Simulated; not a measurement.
# The cost of calculations on C5H8Se

C5H8Se (SMILES C=CC1C[Se]C1) has 14 atoms, and is taken here as neutral and with spin multiplicity 1. A run at the r²SCAN-D4/def2-SVP level (142 basis functions) needed 2.2 s, on 4 threads of an Arm Neoverse V2. Every run below took under ten seconds.

Neighbour distances: C–Se 1.98 Å, C–C 1.32 to 1.54 Å, C–H 1.08 to 1.09 Å. Single points, run with an electronic-structure code. Each run used 4 threads of an Arm Neoverse V2.

| Method | Basis | Energy (hartree) | Wall time | Notes |
| --- | --- | --- | --- | --- |
| r²SCAN-D4 | def2-SVP (142 functions) | −2596.28629 | 2.2 s | no search from other starts |
| HF | STO-3G (51 functions) | −2565.19600 | 0.22 s |  |

No cost ratio is given, since the runs differ in settings.

The r²SCAN-D4/def2-SVP run was launched with `dft run input.yaml --threads 4 --pin off --max-ram 7830MiB --events-out events.jsonl --progress --plain --runs-dir runs`.

Times are wall-clock times, each measured once on a shared host, where other jobs can slow it. The program was a development build of December 2026, and later builds may differ in speed. Unless noted, its times include a search for a lower state from other starts. The results hold for the settings shown, and need not be converged.
